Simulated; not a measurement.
# How long does CCSD(T) take for C3H8MgO2?

C3H8MgO2 (SMILES CC(C)[O][Mg][OH]) has 14 atoms, and is taken here as neutral and with spin multiplicity 3, which need not be its ground state. A run at the CCSD(T)/def2-SVP level (128 basis functions) needed 83 s, on 2 threads of an Intel Xeon 6975P-C (Granite Rapids). Every run below took under five minutes.

Neighbour distances include: Mg–O 1.93 to 1.98 Å, C–O 1.38 Å, C–C 1.52 Å, O–H 0.96 Å. Single points, computed with an electronic-structure code. Settings: unrestricted. Each one ran with 2 threads of an Intel Xeon 6975P-C (Granite Rapids).

| Method | Basis | Energy (hartree) | Correlation energy (hartree) | Wall time | Notes |
| --- | --- | --- | --- | --- | --- |
| MP2 | def2-TZVPP (299 functions) | −468.84851 | −1.16287 | 44 s | 6 frozen orbitals |
| CCSD(T) | def2-SVP (128 functions) | −468.19791 | −0.89680 | 83 s | 6 frozen orbitals |

No cost ratio is given, since the runs differ in settings.

Another geometry was used too. Neighbour distances include: Mg–O 1.76 to 1.77 Å, C–O 1.38 Å, C–C 1.52 Å, O–H 0.95 Å. Single point, run with an electronic-structure code. Settings: def2-SVPD (191 functions); unrestricted. PBE0 took 29 s on 2 threads of an Intel Xeon 6975P-C (Granite Rapids). Result: energy −468.90625 hartree.

Another geometry was used too. Neighbour distances include: Mg–O 1.77 to 1.84 Å, C–O 1.33 Å, C–C 1.54 Å, O–H 0.95 Å. Single point, run with an electronic-structure code. Settings: def2-SVP (128 functions); unrestricted; no search from other starts. r²SCAN-D4 took 4.5 s on 2 threads of an Intel Xeon 6975P-C (Granite Rapids). Result: energy −469.14319 hartree.

The CCSD(T)/def2-SVP run was launched with `dft run input.yaml --threads 2 --pin off --max-ram 6090MiB --events-out events.jsonl --progress --plain --runs-dir runs`.

Times are wall-clock times, each measured once on a host shared with other jobs, which makes it rough. The times of the program are those of a development build of December 2026. Unless noted, its times include a search for a lower state from other starts. Results belong to these settings; their convergence is not shown here.
